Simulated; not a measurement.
# The cost of calculations on C4H6B2O

C4H6B2O (SMILES BC1=CB(O)C=C1) has 13 atoms, and is taken here as neutral and with spin multiplicity 3, which need not be its ground state. A run at the CCSD(T)/def2-SVP level (128 basis functions) needed 44 s, on 2 threads of an Intel Xeon 6975P-C (Granite Rapids).

Neighbour distances include: B–O 1.36 Å, C–C 1.41 to 1.47 Å, B–C 1.54 to 1.56 Å, O–H 0.96 Å. Single points, computed with an electronic-structure code. Settings: unrestricted. Each one ran with 2 threads of an Intel Xeon 6975P-C (Granite Rapids).

| Method | Basis | Energy (hartree) | Correlation energy (hartree) | Wall time | Notes |
| --- | --- | --- | --- | --- | --- |
| MP2 | def2-TZVPP (301 functions) | −280.28801 | −1.00303 | 11 s | 7 frozen orbitals |
| CCSD(T) | def2-SVP (128 functions) | −279.88407 | −0.91241 | 44 s | 7 frozen orbitals |

No cost ratio is given, since the runs differ in settings.

The CCSD(T)/def2-SVP run was launched with `dft run input.yaml --threads 2 --pin off --max-ram 5220MiB --events-out events.jsonl --progress --plain --runs-dir runs`.

Times are wall-clock times, each measured once on a shared host, where other jobs can slow it. The times of the program are those of a development build of December 2026. Unless noted, its times include a search for a lower state from other starts. Results belong to these settings; their convergence is not shown here.
